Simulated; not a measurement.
# ZrC at 3 levels of theory: results, times and hardware

The system is a crystal of composition ZrC. A run at the HSE06 level (4 atoms, 6×6×8 k mesh) needed 79 s, on 2 threads of an Arm Neoverse V2.

Cell: 4 atoms, space group P4/nmm, edges of 4.243, 4.243 and 3.112 Å, angles of 90°, 14.01 Å³ per atom. Single points with forces, stress, populations and fields on a grid, run with an electronic-structure code. Settings: no spin polarisation. Hardware for each run: 2 threads of an Arm Neoverse V2.

| Method | Basis | k mesh | Gap (eV) | Pressure (GPa) | Largest force (eV/Å) | Wall time | Notes |
| --- | --- | --- | --- | --- | --- | --- | --- |
| PBE | PAW, 420 eV | 8×8×12 | none | 0.0 | 0.000 | 30 s | also bands on a path, DOS and Bader charges |
| r²SCAN | PAW, 500 eV | 8×8×12 | none | −0.7 | 0.003 | 10 s |  |
| HSE06 | PAW, 420 eV | 6×6×8 | none | −3.3 | 0.286 | 79 s |  |

No ratio to PBE is drawn for r²SCAN or HSE06, since the runs differ in settings.

The HSE06 run was launched with `dft run input.yaml --threads 2 --pin off --max-ram 2662MiB --backend cpu --events-out ev --progress --plain --runs-dir out`.

Times are wall-clock times, each measured once on a shared host, where other jobs can slow it. The program was a development build of December 2026, and later builds may differ in speed. The results hold for the settings shown, and need not be converged.
